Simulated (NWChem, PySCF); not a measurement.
# Timings for SiPNH5: HF and more

SiPNH5 (SMILES N[SiH-]P) has 8 atoms, and is taken here with a charge of −1 and with spin multiplicity 1.

Neighbour distances include: Si–P 2.26 Å, Si–N 1.80 Å, P–H 1.37 to 1.38 Å, Si–H 1.51 Å. Single points with forces, computed with NWChem 7.3.0. Hardware for each run: 1 thread of an AMD EPYC 7R13 (Zen 3).
- HF (3-21G, 45 functions): 2.7 s; energy −683.40432 hartree, HOMO–LUMO gap 10.57 eV
- B3LYP (6-31G*, 63 functions; Cartesian functions): 25 s; energy −688.59579 hartree

No ratio is drawn from the two times, since the runs differ in settings.

Another geometry was used too. Neighbour distances include: Si–P 2.42 Å, Si–N 1.80 Å, P–H 1.42 Å, Si–H 1.53 Å. Single point, computed with PySCF 2.14.0. Settings: def2-SVP (75 functions); density fitting with cc-pvtz-jkfit; MP2 (11 frozen orbitals). Result: energy −687.17480 hartree, correlation energy −0.39628 hartree.

A busy host probably lengthened the run of MP2.

The MP2/def2-SVP run was launched with `OMP_NUM_THREADS=1 python run.py`.

Times are wall-clock times, each measured once on a shared host, where other jobs can slow it. The results hold for the settings shown, and need not be converged.
